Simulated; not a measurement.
# How long does CCSD(T) take for GaSi3H9?

GaSi3H9 has 13 atoms, and is taken here as neutral and with spin multiplicity 1. A run at the CCSD(T)/def2-TZVPP level (300 basis functions) took 4.8 min, on 4 threads of an Arm Neoverse V2. Every run below took under five minutes.

Neighbour distances: Ga–Si 2.60 Å, Si–Si 2.34 Å, Si–H 1.48 to 1.52 Å. No bond of normal length joins Si2H6 and GaSiH3, which come within 2.24 Å. Single points, run with an electronic-structure code. Each one ran with 4 threads of an Arm Neoverse V2.

| Method | Basis | Energy (hartree) | Correlation energy (hartree) | HOMO–LUMO gap (eV) | Dipole (D) | Wall time | Notes |
| --- | --- | --- | --- | --- | --- | --- | --- |
| PBE-D4 | def2-TZVPP (300 functions) | −2797.98110 | – | 2.73 | 1.68 | 3.9 s | also forces |
| r²SCAN-D4 | def2-TZVPP (300 functions) | −2798.62896 | – | 3.07 | 1.72 | 8.0 s | also forces |
| PBE0-D4 | def2-TZVPP (300 functions) | −2798.10906 | – | 4.29 | – | 6.0 s |  |
| ωB97M-V | def2-TZVPP (300 functions) | −2798.52329 | – | 7.87 | 1.90 | 20 s | also forces |
| ωB97X-V | def2-TZVPP (300 functions) | −2798.40439 | – | 8.17 | – | 14 s |  |
| B2PLYP | def2-TZVPP (300 functions) | −2797.97798 | – | – | – | 9.5 s | 24 frozen orbitals |
| MP2 | def2-QZVPP (569 functions) | −2796.22557 | −0.90092 | – | – | 38 s | 24 frozen orbitals |
| CCSD(T) | def2-TZVPP (300 functions) | −2795.98061 | −0.72276 | – | – | 4.8 min | 24 frozen orbitals |

At the same numerical settings on the same kind of machine, r²SCAN-D4/def2-TZVPP took about 2.1 times as long as PBE-D4/def2-TZVPP, and ωB97M-V/def2-TZVPP about 5.1 times. No ratio to PBE-D4/def2-TZVPP is drawn for the other higher levels, since the runs differ in settings.

The CCSD(T)/def2-TZVPP run was launched with `dft run in.yaml --threads 4 --pin off --events-out ev --progress --plain --max-ram 10444MiB`.

Times are wall-clock times, each measured once on a shared host, where other jobs can slow it. The program was a development build of December 2026, and later builds may differ in speed. Unless noted, its times include a search for a lower state from other starts. Results belong to these settings; their convergence is not shown here.
